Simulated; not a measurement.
# Timings for C3H11GaOSi: PBE, CCSD(T) and more

C3H11GaOSi has 17 atoms, and is taken here as neutral and with spin multiplicity 3, which need not be its ground state. A run at the CCSD(T)/def2-TZVPP level (368 basis functions) needed 4.3 min, on one NVIDIA H100 GPU and 1 thread of an AMD EPYC 7R13 (Zen 3). Every run below took under five minutes.

Neighbour distances include: Ga–O 1.80 Å, Ga–C 1.96 to 1.97 Å, Si–O 1.64 Å, C–C 1.52 Å. The geometry need not be a minimum. Single points, run with an electronic-structure code. Settings: unrestricted. Each one ran with one NVIDIA H100 GPU and 1 thread of an AMD EPYC 7R13 (Zen 3).

| Method | Basis | Energy (hartree) | Correlation energy (hartree) | Wall time | Notes |
| --- | --- | --- | --- | --- | --- |
| PBE | def2-TZVP (275 functions) | −2409.79272 | – | 9.5 s |  |
| r²SCAN | def2-TZVP (275 functions) | −2410.34510 | – | 13 s |  |
| B3LYP | def2-TZVP (275 functions) | −2410.57013 | – | 6.5 s |  |
| PBE0 | def2-TZVP (275 functions) | −2409.87360 | – | 6.0 s |  |
| ωB97M-V | def2-TZVP (275 functions) | −2410.23865 | – | 12 s |  |
| B2PLYP | def2-TZVP (275 functions) | −2409.76430 | – | 7.5 s | 23 frozen orbitals |
| MP2 | def2-QZVPP (717 functions) | −2408.10929 | −1.02460 | 41 s | 23 frozen orbitals |
| CCSD(T) | def2-TZVPP (368 functions) | −2408.09733 | −1.07353 | 4.3 min | 23 frozen orbitals |

No ratio to PBE/def2-TZVP is drawn for the higher levels, because of different settings or searches for a lower state.

The CCSD(T)/def2-TZVPP run was launched with `dft run in.yaml --threads 1 --pin off --events-out ev --progress --plain --max-ram 24576MiB --backend cuda --devices 0, --max-vram 18GiB`.

Times are wall-clock times, each measured once on a host shared with other jobs, which makes it rough. Other jobs may have used the GPU too. The times of the program are those of a development build of December 2026. Unless noted, its times include a search for a lower state from other starts. The results hold for the settings shown, and need not be converged.
